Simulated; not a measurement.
# How long does CCSD(T) take for C3H5S?

C3H5S (SMILES C#C[SH+]C) has 9 atoms, and is taken here with a charge of +1 and with spin multiplicity 1. A run at the CCSD(T)/def2-TZVPP level (205 basis functions) finished in 61 s, on 2 threads of an Arm Neoverse V2. Every run below took under five minutes.

Neighbour distances: C–S 1.67 to 1.80 Å, C–C 1.20 Å, S–H 1.36 Å, C–H 1.07 to 1.09 Å. Single points, computed with an electronic-structure code. Settings: def2-TZVPP (205 functions). Hardware for each run: 2 threads of an Arm Neoverse V2.

| Method | Energy (hartree) | Correlation energy (hartree) | HOMO–LUMO gap (eV) | Wall time | Notes |
| --- | --- | --- | --- | --- | --- |
| PBE-D4 | −514.87471 | – | – | 1.9 s |  |
| r²SCAN-D4 | −515.09859 | – | – | 3.8 s |  |
| B3LYP-D4 | −515.23056 | – | – | 2.5 s |  |
| PBE0-D4 | −514.91645 | – | 7.18 | 2.7 s |  |
| ωB97M-V | −515.11711 | – | – | 8.0 s |  |
| CCSD(T) | −514.46528 | −0.71494 | – | 61 s | 8 frozen orbitals |

With matching settings and hardware, r²SCAN-D4 took about 2.0 times as long as PBE-D4, ωB97M-V about 4.2 times and CCSD(T) about 32 times.

The CCSD(T) run was launched with `dft run in.yaml --threads 2 --pin off --events-out ev --progress --plain --max-ram 4352MiB`.

Times are wall-clock times, each measured once on a host shared with other jobs, which makes it rough. The times of the program are those of a development build of December 2026. Unless noted, its times include a search for a lower state from other starts. The results hold for the settings shown, and need not be converged.
